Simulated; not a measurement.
# C5H5BOS: results and run times by method

C5H5BOS (SMILES O=CB1C=CC=C1S) has 13 atoms, and is taken here as neutral and with spin multiplicity 1. A run at the r²SCAN-D4/def2-SVP level (141 basis functions) took 3.6 s, on 2 threads of an Intel Xeon Platinum 8488C (Sapphire Rapids). Every run below took under ten seconds.

Neighbour distances include: C–S 1.75 Å, C–O 1.20 Å, C–C 1.35 to 1.47 Å, B–C 1.54 to 1.60 Å. Single points, run with an electronic-structure code. Hardware for each run: 2 threads of an Intel Xeon Platinum 8488C (Sapphire Rapids).
- r²SCAN-D4 (def2-SVP, 141 functions; no search from other starts): 3.6 s; energy −691.18939 hartree, HOMO–LUMO gap 1.33 eV
- HF (STO-3G, 49 functions): 0.57 s; energy −681.21818 hartree

No ratio is drawn from the two times, since the runs differ in settings.

The r²SCAN-D4/def2-SVP run was launched with `dft run input.yaml --threads 2 --pin off --max-ram 5220MiB --events-out events.jsonl --progress --plain --runs-dir runs`.

Each time is the wall time of a single run on a host shared with other jobs, which makes it rough. The times of the program are those of a development build of December 2026. Unless noted, its times include a search for a lower state from other starts. Results belong to these settings; their convergence is not shown here.
